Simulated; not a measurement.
# InBNH2ClF: results and run times by method

InBNH2ClF (SMILES [NH]B[Cl]->[In][F]) has 7 atoms, and is taken here as neutral and with spin multiplicity 2. A run at the r²SCAN-D4/def2-SVP level (96 basis functions) finished in 1.8 s, on 2 threads of an Intel Xeon 6975P-C (Granite Rapids).

Neighbour distances include: In–Cl 2.76 Å, In–F 2.14 Å, B–Cl 1.79 Å, B–N 1.31 Å. Single points, run with an electronic-structure code. Settings: unrestricted. Each one ran with 2 threads of an Intel Xeon 6975P-C (Granite Rapids).
- r²SCAN-D4 (def2-SVP, 96 functions; no search from other starts; core potential): 1.8 s; energy −830.70553 hartree
- HF (STO-3G, 53 functions): 3.3 s; energy −6314.73627 hartree

No cost ratio is given, since the runs differ in settings.

The r²SCAN-D4/def2-SVP run was launched with `dft run input.yaml --threads 2 --pin off --max-ram 4350MiB --events-out events.jsonl --progress --plain --runs-dir runs`.

Each time is the wall time of a single run on a host shared with other jobs, which makes it rough. The program was a development build of December 2026, and later builds may differ in speed. Unless noted, its times include a search for a lower state from other starts. The results hold for the settings shown, and need not be converged.
